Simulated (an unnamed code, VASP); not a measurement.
# How long does HSE06 take for Li8HF7?

The system is a periodic cell of composition Li8HF7. A run at the HSE06 level (64 atoms, 1×1×1 shifted k mesh) finished in 23 min in VASP, with 1 MPI rank on an Intel Xeon.

Cell: 64 atoms, edges of 8.015 Å, angles of 90°, 8.05 Å³ per atom. Single points with forces and stress, run with VASP 6.6.1. Settings: a 1×1×1 shifted k mesh; no spin polarisation; symmetry off. Each run used 1 MPI rank on an Intel Xeon.
- PBEsol (plane waves to 880 eV with PAW (F, H, Li_sv)): 6.9 min; gap 6.72 eV, pressure 0.3 GPa, largest force 0.055 eV/Å
- HSE06 (plane waves to 650 eV with PAW (F, H, Li_sv); PRECFOCK = Fast): 23 min; gap 8.40 eV, pressure −0.8 GPa, largest force 0.022 eV/Å

No ratio is drawn from the two times, since the runs differ in settings. The time of HSE06 includes a first step with PBE, which took 5.3 min.

The cell is the same as above. Single point with forces, populations and analysis of states, run with the unnamed code. Settings: plane waves to 420 eV with PAW; a 1×1×1 shifted k mesh; no spin polarisation; symmetry off. HSE06 result: gap 8.38 eV, largest force 0.021 eV/Å.

Each step of the HSE06 (VASP) run was launched with `mpirun -np 1 vasp_std > vasp.out`.

Times are wall-clock times, each measured once on a shared host, where other jobs can slow it. The unnamed code was a development build of December 2026. Gaps are read on the k mesh, which can miss the band edges. The 1×1×1 mesh is coarse, and a denser one would cost more. Results belong to these settings; their convergence is not shown here.
